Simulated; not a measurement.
# What r²SCAN and PBE0 cost for C2H9SSi

C2H9SSi (SMILES C[SiH](C)[SH2+]) has 13 atoms, and is taken here with a charge of +1 and with spin multiplicity 3, which need not be its ground state. A run at the PBE0/def2-TZVPD level (244 basis functions) needed 2.2 min, on 1 thread of an Arm Neoverse V1.

Neighbour distances include: Si–S 2.38 Å, Si–C 1.86 Å, S–H 1.35 Å, Si–H 1.48 Å. Single point, computed with an electronic-structure code. Settings: def2-TZVPD (244 functions); unrestricted. PBE0 took 2.2 min on 1 thread of an Arm Neoverse V1. Result: energy −768.52256 hartree.

Another geometry was used too. Neighbour distances include: Si–S 2.49 Å, Si–C 1.88 Å, S–H 1.33 Å, Si–H 1.46 Å. Single point, computed with an electronic-structure code. Settings: def2-SVP (109 functions); unrestricted; no search from other starts. r²SCAN-D4 took 11 s on 1 thread of an Arm Neoverse V1. Result: energy −768.46133 hartree.

The PBE0/def2-TZVPD run was launched with `dft run input.yaml --threads 1 --pin off --max-ram 2610MiB --events-out events.jsonl --progress --plain --runs-dir runs`.

Times are wall-clock times, each measured once on a host shared with other jobs, which makes it rough. The program was a development build of December 2026, and later builds may differ in speed. Unless noted, its times include a search for a lower state from other starts. The results hold for the settings shown, and need not be converged.
